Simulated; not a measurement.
# How long does HSE06 take for CaGa11HO18?

The system is a supercell of composition CaGa11HO18 with a charge of −1 per cell. A run at the HSE06 level (31 atoms, 1×1×1 shifted k mesh) took 35 s, on 8 threads of an Intel Xeon 6975P-C (Granite Rapids), building on an earlier run. Every run below took under a minute.

Cell: 31 atoms, edges of 9.250, 5.877 and 6.416 Å, angles of 103.3°, 103.9° and 90°, 10.61 Å³ per atom. Single points with forces, computed with an electronic-structure code. Settings: a 1×1×1 shifted k mesh; spin-polarised; total moment held. Each one ran with 8 threads of an Intel Xeon 6975P-C (Granite Rapids).

| Method | Basis | Gap (eV) | Largest force (eV/Å) | Net moment (μB) | Wall time | Notes |
| --- | --- | --- | --- | --- | --- | --- |
| LDA | PAW (an earlier set), 420 eV | 0.09 | 0.386 | 1.00 | 2.5 s |  |
| PBE | PAW (an earlier set), 550 eV | 0.14 | 0.027 | 1.00 | 3.3 s |  |
| r²SCAN | PAW (an earlier set), 500 eV | 0.21 | 0.343 | 1.00 | 5.1 s |  |
| HSE06 | PAW (an earlier set), 420 eV | 0.71 | 0.491 | 1.00 | 35 s | started from an earlier run; also populations, field gradients and analysis of states |

No ratio to PBE is drawn for r²SCAN or HSE06, since the runs differ in settings. From LDA to HSE06 the gap goes from 0.09 to 0.71 eV. At one k point in this cell, the results of HSE06 may be off.

The HSE06 run was launched with `dft run input.yaml --threads 8 --pin off --max-ram 18841MiB --backend cpu --events-out ev --progress --plain --runs-dir out`.

Times are wall-clock times, each measured once on a host shared with other jobs, which makes it rough. The program was a development build of December 2026, and later builds may differ in speed. With spin, its times can include a search for a lower state. Gaps lie between the cell's highest filled and lowest empty level on the k mesh. The 1×1×1 mesh is coarse, and a denser one would cost more. Results belong to these settings; their convergence is not shown here.
